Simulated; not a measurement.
# What PBEsol and HSE06 cost for Ga24N25H3

The system is a slab of composition Ga24N25H3. A run at the HSE06-D3(BJ) level (52 atoms, 1×1×1 k mesh) finished in 18 s, on one NVIDIA H100 GPU and 4 threads of an AMD EPYC 7R13 (Zen 3).

Cell: 52 atoms, edges of 9.567, 10.370 and 19.182 Å, angles of 90°. Single points, run with an electronic-structure code. Settings: a 1×1×1 k mesh; no spin polarisation. Each run used one NVIDIA H100 GPU and 4 threads of an AMD EPYC 7R13 (Zen 3).
- PBEsol (plane waves to 420 eV with PAW; also forces): 7.8 s; gap 0.76 eV, largest force 2.700 eV/Å
- revPBE-D3(BJ) (plane waves to 420 eV with PAW; also forces): 4.0 s; gap 0.78 eV, largest force 2.442 eV/Å
- r²SCAN+rVV10 (plane waves to 500 eV with PAW; also forces): 15 s; gap 0.98 eV, largest force 2.881 eV/Å
- HSE06-D3(BJ) (plane waves to 420 eV with PAW): 18 s; gap 1.76 eV

No ratio to PBEsol is drawn for r²SCAN+rVV10 or HSE06-D3(BJ), since the runs differ in settings. The gap is 1.00 eV wider with HSE06-D3(BJ) than with PBEsol. The forces show that the atoms are well away from equilibrium.

Times are wall-clock times, each measured once on a host shared with other jobs, which makes it rough. Other jobs may have used the GPU too. The program was a development build of December 2026, and later builds may differ in speed. Gaps lie between the cell's highest filled and lowest empty level on the k mesh. Results belong to these settings; their convergence is not shown here.
